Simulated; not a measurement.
# How long does CCSD(T) take for C4H5GeN?

C4H5GeN (SMILES N#CC#C[CH2][GeH3]) has 11 atoms, and is taken here as neutral and with spin multiplicity 1. A run at the CCSD(T)/def2-SVP level (127 basis functions) needed 34 s, on 2 threads of an Arm Neoverse V2. Every run below took under a minute.

Neighbour distances include: Ge–C 1.99 Å, C–N 1.16 Å, C–C 1.22 to 1.44 Å, Ge–H 1.53 to 1.54 Å. Single points, computed with an electronic-structure code. Each one ran with 2 threads of an Arm Neoverse V2.

| Method | Basis | Energy (hartree) | Correlation energy (hartree) | Wall time | Notes |
| --- | --- | --- | --- | --- | --- |
| MP2 | def2-TZVPP (273 functions) | −2285.26436 | −1.06864 | 14 s | 14 frozen orbitals |
| CCSD(T) | def2-SVP (127 functions) | −2284.66365 | −0.96768 | 34 s | 14 frozen orbitals |

No cost ratio is given, since the runs differ in settings.

Another geometry was used too. Neighbour distances include: Ge–C 1.99 Å, C–N 1.15 Å, C–C 1.21 to 1.43 Å, Ge–H 1.49 to 1.50 Å. Single point, computed with an electronic-structure code. Settings: def2-SVP (127 functions); no search from other starts. r²SCAN-D4 took 3.0 s on 2 threads of an Arm Neoverse V2. Result: energy −2286.54856 hartree, HOMO–LUMO gap 5.24 eV.

The CCSD(T)/def2-SVP run was launched with `dft run input.yaml --threads 2 --pin off --max-ram 5220MiB --events-out events.jsonl --progress --plain --runs-dir runs`.

Times are wall-clock times, each measured once on a shared host, where other jobs can slow it. The times of the program are those of a development build of December 2026. Unless noted, its times include a search for a lower state from other starts. The results hold for the settings shown, and need not be converged.
